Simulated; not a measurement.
Nb3O5 at 9 levels of theory: results, times and hardware

Nb3O5 has 8 atoms, and is taken here as neutral and with spin multiplicity 2. A run at the RPA@PBE/def2-TZVP level (275 basis functions) finished in 29 s, on 4 threads of an Arm Neoverse V2, building on an earlier run. Every run below took under five minutes.

Neighbour distances: Nb–Nb 2.27 to 2.83 Å, Nb–O 1.70 to 2.21 Å, O–O 1.44 Å. Single points, computed with an electronic-structure code. Settings: unrestricted; no search from other starts. Each run used 4 threads of an Arm Neoverse V2.

Method     Basis                      Energy (hartree)  Correlation energy (hartree)  Dipole (D)  Wall time  Notes
LDA        def2-TZVP (275 functions)  −544.52685        –                             –           6.0 s      core potential; started from an earlier run
PBE-D4     def2-TZVP (275 functions)  −547.16331        –                             2.92        13 s       core potential; started from an earlier run; also forces
r²SCAN-D4  def2-TZVP (275 functions)  −547.35028        –                             –           71 s       core potential; started from an earlier run
HF         STO-3G (106 functions)     −11517.64444      –                             –           9.5 s
BHLYP-D4   def2-TZVP (275 functions)  −546.84438        –                             –           91 s       core potential; started from an earlier run
HSE06-D4   def2-TZVP (275 functions)  −546.95931        –                             –           33 s       core potential; started from an earlier run
PBE0-D4    def2-TZVP (275 functions)  −546.97536        –                             –           81 s       core potential; started from an earlier run
MP2        def2-TZVP (275 functions)  −545.99612        −2.32447                      –           26 s       5 frozen orbitals; core potential; started from an earlier run
RPA@PBE    def2-TZVP (275 functions)  −546.88190        −3.44905                      –           29 s       5 frozen orbitals; core potential; started from an earlier run

No ratio to PBE-D4/def2-TZVP is drawn for the higher levels, since the runs differ in settings. ⟨S²⟩ of the unrestricted determinant reaches 2.92, against 0.75 for a pure spin state.

The RPA@PBE/def2-TZVP run was launched with:
    dft run in.yaml --threads 4 --pin off --events-out ev --progress --plain --max-ram 4787MiB

Times are wall-clock times, each measured once on a host shared with other jobs, which makes it rough. The program was a development build of December 2026, and later builds may differ in speed. Results belong to these settings; their convergence is not shown here.
